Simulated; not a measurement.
# How long does HSE06 take for Zn48BiO47?

The system is a supercell of composition Zn48BiO47. A relaxation of the atoms at the HSE06 level (96 atoms, 1×1×1 shifted k mesh) needed 2.4 min, on one NVIDIA GB200 GPU and 8 threads of an Arm Neoverse V2. Every run below took under five minutes.

Starting cell: 96 atoms, edges of 9.690, 11.189 and 10.429 Å, angles of 90°, 11.78 Å³ per atom. Relaxation of the atoms, computed with an electronic-structure code. Further output: populations and analysis of states. Settings: plane waves to 420 eV with PAW; a 1×1×1 shifted k mesh; spin-polarised; symmetry off. HSE06 took 2.4 min on one NVIDIA GB200 GPU and 8 threads of an Arm Neoverse V2. Result: gap 1.10 eV, net moment 1.00 μB.

Starting cell: 96 atoms, edges of 9.690, 11.189 and 10.429 Å, angles of 90°, 11.78 Å³ per atom. Its atoms' positions may differ from those above. Relaxation of the atoms, run with an electronic-structure code. Further output: populations. Settings: plane waves to 420 eV with PAW; a 1×1×1 shifted k mesh; spin-polarised; symmetry off. PBEsol took 12 s on one NVIDIA GB200 GPU and 8 threads of an Arm Neoverse V2. Result: gap 0.25 eV, net moment 1.00 μB.

The HSE06 run was launched with `dft run in.yaml --threads 8 --pin off --max-ram 118750MiB --runs-dir r --events-out ev --progress --plain --backend cuda --devices 0, --max-vram 170GiB`.

Times are wall-clock times, each measured once on a host shared with other jobs, which makes it rough. Other jobs may have used the GPU too. The program was a development build of December 2026, and later builds may differ in speed. With spin, its times can include a search for a lower state. Gaps lie between the cell's highest filled and lowest empty level on the k mesh. Results belong to these settings; their convergence is not shown here.
